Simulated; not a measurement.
# Timings for C2H6FGaSi: LDA, CCSD(T) and more

C2H6FGaSi (SMILES FC1C[SiH]1[GaH2]) has 11 atoms, and is taken here as neutral and with spin multiplicity 1. A run at the CCSD(T)/def2-TZVPP level (267 basis functions) took 3.0 min, on 4 threads of an Intel Xeon Platinum 8175M (Skylake).

Neighbour distances include: Ga–Si 2.37 Å, Si–C 1.90 Å, C–F 1.37 Å, C–C 1.49 Å. Single points, run with an electronic-structure code. Each one ran with 4 threads of an Intel Xeon Platinum 8175M (Skylake).

| Method | Basis | Energy (hartree) | Correlation energy (hartree) | HOMO–LUMO gap (eV) | Dipole (D) | Wall time | Notes |
| --- | --- | --- | --- | --- | --- | --- | --- |
| LDA | def2-TZVPP (267 functions) | −2388.46511 | – | 2.73 | – | 1.8 s |  |
| BLYP-D4 | def2-TZVPP (267 functions) | −2394.06690 | – | 2.75 | – | 2.6 s |  |
| B97M-V | def2-TZVPP (267 functions) | −2393.56278 | – | 3.10 | – | 10 s |  |
| r²SCAN-D4 | def2-TZVPP (267 functions) | −2393.91035 | – | 3.20 | 1.51 | 6.0 s | also forces |
| CAM-B3LYP-D4 | def2-TZVPP (267 functions) | −2394.09302 | – | 6.74 | – | 5.5 s |  |
| HSE06-D4 | def2-TZVPP (267 functions) | −2393.45838 | – | 3.86 | – | 4.8 s |  |
| PBE0-D4 | def2-TZVPP (267 functions) | −2393.47492 | – | 4.61 | – | 4.3 s |  |
| B2PLYP | def2-TZVPP (267 functions) | −2393.41454 | – | – | – | 8.0 s | 17 frozen orbitals |
| MP2 | def2-QZVPP (510 functions) | −2392.15325 | −1.23686 | – | – | 31 s | 17 frozen orbitals |
| RPA@PBE | def2-TZVPP (267 functions) | −2392.30145 | −1.52249 | – | – | 7.5 s | 17 frozen orbitals |
| CCSD(T) | def2-TZVPP (267 functions) | −2391.86905 | −1.00969 | – | – | 3.0 min | 17 frozen orbitals |

At the same numerical settings on the same kind of machine, B2PLYP/def2-TZVPP took about 4.5 times as long as LDA/def2-TZVPP, RPA@PBE/def2-TZVPP about 4.2 times and CCSD(T)/def2-TZVPP about 100 times. No ratio to LDA/def2-TZVPP is drawn for r²SCAN-D4/def2-TZVPP or MP2/def2-QZVPP, since the runs differ in settings.

The CCSD(T)/def2-TZVPP run was launched with `dft run in.yaml --threads 4 --pin off --events-out ev --progress --plain --max-ram 10444MiB`.

Each time is the wall time of a single run on a shared host, where other jobs can slow it. The program was a development build of December 2026, and later builds may differ in speed. Unless noted, its times include a search for a lower state from other starts. Results belong to these settings; their convergence is not shown here.
